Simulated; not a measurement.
# Timings for InSi2H9O: LDA, CCSD(T) and more

InSi2H9O (SMILES [SiH3][O+]([SiH3])[InH3-]) has 13 atoms, and is taken here as neutral and with spin multiplicity 1. A run at the CCSD(T)/def2-TZVPP level (291 basis functions) finished in 8.4 min, on 4 threads of an Intel Xeon at 2.5 GHz. Every run below took under ten minutes.

Neighbour distances: In–O 2.49 Å, Si–O 1.67 Å, In–H 1.73 Å, Si–H 1.48 Å. Single points, run with an electronic-structure code. Settings: core potential. Each one ran with 4 threads of an Intel Xeon at 2.5 GHz.

| Method | Basis | Energy (hartree) | Correlation energy (hartree) | HOMO–LUMO gap (eV) | Dipole (D) | Wall time | Notes |
| --- | --- | --- | --- | --- | --- | --- | --- |
| LDA | def2-TZVPP (291 functions) | −846.56971 | – | 4.28 | – | 11 s |  |
| BLYP-D4 | def2-TZVPP (291 functions) | −849.77865 | – | 4.56 | – | 19 s |  |
| B97M-V | def2-TZVPP (291 functions) | −849.68215 | – | 4.97 | – | 30 s |  |
| r²SCAN-D4 | def2-TZVPP (291 functions) | −849.82018 | – | 5.11 | 2.30 | 20 s | also forces |
| CAM-B3LYP-D4 | def2-TZVPP (291 functions) | −849.82107 | – | 8.81 | – | 20 s |  |
| HSE06-D4 | def2-TZVPP (291 functions) | −849.49011 | – | 5.72 | – | 20 s |  |
| PBE0-D4 | def2-TZVPP (291 functions) | −849.51035 | – | 6.49 | – | 20 s |  |
| B2PLYP | def2-TZVPP (291 functions) | −849.32810 | – | – | – | 25 s | 15 frozen orbitals |
| MP2 | def2-QZVPP (549 functions) | −848.34433 | −1.03560 | – | – | 1.9 min | 15 frozen orbitals |
| RPA@PBE | def2-TZVPP (291 functions) | −848.58675 | −1.37768 | – | – | 23 s | 15 frozen orbitals |
| CCSD(T) | def2-TZVPP (291 functions) | −848.17197 | −0.88803 | – | – | 8.4 min | 15 frozen orbitals |

With matching settings and hardware, B2PLYP/def2-TZVPP took about 0.82 times as long as B97M-V/def2-TZVPP, RPA@PBE/def2-TZVPP about 0.75 times and CCSD(T)/def2-TZVPP about 17 times. A ratio under one can come from fewer iterations or a quieter host. No ratio to B97M-V/def2-TZVPP is drawn for HSE06-D4/def2-TZVPP, PBE0-D4/def2-TZVPP or MP2/def2-QZVPP, because of different settings or possibly different loads on the hosts.

The CCSD(T)/def2-TZVPP run was launched with `dft run in.yaml --threads 4 --pin off --events-out ev --progress --plain --max-ram 10444MiB`.

Each time is the wall time of a single run on a host shared with other jobs, which makes it rough. The times of the program are those of a development build of December 2026. Unless noted, its times include a search for a lower state from other starts. The results hold for the settings shown, and need not be converged.
